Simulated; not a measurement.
# What PBE and PBE0 cost for CH3LiSe

CH3LiSe has 6 atoms, and is taken here as neutral and with spin multiplicity 1. A geometry optimisation at the PBE0-D4/def2-TZVP level (111 basis functions) took 17 s, on 2 threads of an Arm Neoverse V2. Every run below took under a minute.

Neighbour distances at the start include: C–Se 1.81 Å, Li–Se 3.06 Å, Li–C 1.89 Å, Se–H 1.58 Å. Geometry optimisation, computed with an electronic-structure code. Settings: def2-TZVP (111 functions). PBE0-D4 took 17 s on 2 threads of an Arm Neoverse V2. Result: energy −2448.51730 hartree, dipole 4.50 D.

Neighbour distances at the start include: C–Se 2.02 Å, Li–Se 2.46 Å, Li–C 1.93 Å, Se–H 1.47 to 1.51 Å. Geometry optimisation, computed with an electronic-structure code. Settings: def2-SVP (70 functions). PBE-D4 took 16 s on 2 threads of an Arm Neoverse V2. Result: energy −2448.09158 hartree, dipole 4.67 D.

The PBE0-D4/def2-TZVP run was launched with `dft run in.yaml --threads 2 --pin off --events-out ev --progress --plain --max-ram 4352MiB`.

Times are wall-clock times, each measured once on a shared host, where other jobs can slow it. The times of the program are those of a development build of December 2026. Unless noted, its times include a search for a lower state from other starts. The results hold for the settings shown, and need not be converged.
